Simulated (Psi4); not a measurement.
# Timings for C3H6O: PBE, B2PLYP and more

C3H6O (SMILES OC1CC1) has 10 atoms, and is taken here as neutral and with spin multiplicity 3, which need not be its ground state. A run at the B2PLYP/6-31G* level (68 basis functions) took 52 s in Psi4, on 1 thread of an AMD EPYC 7R43 (Zen 3). Every run below took under five minutes.

Neighbour distances: C–O 1.39 Å, C–C 1.48 to 1.51 Å, O–H 0.96 Å, C–H 1.08 to 1.09 Å. Single points, run with Psi4 1.11. Settings: unrestricted.

| Method | Basis | Energy (hartree) | Dipole (D) | Wall time | Hardware | Notes |
| --- | --- | --- | --- | --- | --- | --- |
| PBE | 6-31G* (68 functions) | −192.58653 | 2.32 | 27 s | 1 thread, Intel Xeon 6975P-C (Granite Rapids) | also forces |
| r²SCAN | 6-31G* (68 functions) | −192.70641 | 3.13 | 62 s | 1 thread, Intel Xeon 6975P-C (Granite Rapids) | also forces |
| HF | 3-21G (48 functions) | −190.46496 | 1.72 | 2.5 s | 1 thread, AMD EPYC 7R43 (Zen 3) |  |
| B3LYP | 6-31G* (68 functions) | −192.81712 | 3.01 | 29 s | 1 thread, Intel Xeon 6975P-C (Granite Rapids) | also forces |
| PBE0 | 6-31G* (68 functions) | −192.59354 | 3.43 | 29 s | 1 thread, Intel Xeon 6975P-C (Granite Rapids) | also forces |
| ωB97X | 6-31G* (68 functions) | −192.70970 | 1.73 | 56 s | 1 thread, Intel Xeon 6975P-C (Granite Rapids) | also forces |
| B2PLYP | 6-31G* (68 functions) | −192.58429 | – | 52 s | 1 thread, AMD EPYC 7R43 (Zen 3) | 4 frozen orbitals; density fitting for correlation |

At the same numerical settings on the same kind of machine, PBE0/6-31G* took about as long as PBE/6-31G*. No ratio to PBE/6-31G* is drawn for r²SCAN/6-31G* or B2PLYP/6-31G*, since the runs differ in hardware or settings.

The B2PLYP/6-31G* run was launched with `psi4 --qcschema job.json -n 1 --memory 2200MB`.

Times are wall-clock times, each measured once on a shared host, where other jobs can slow it. Results belong to these settings; their convergence is not shown here.
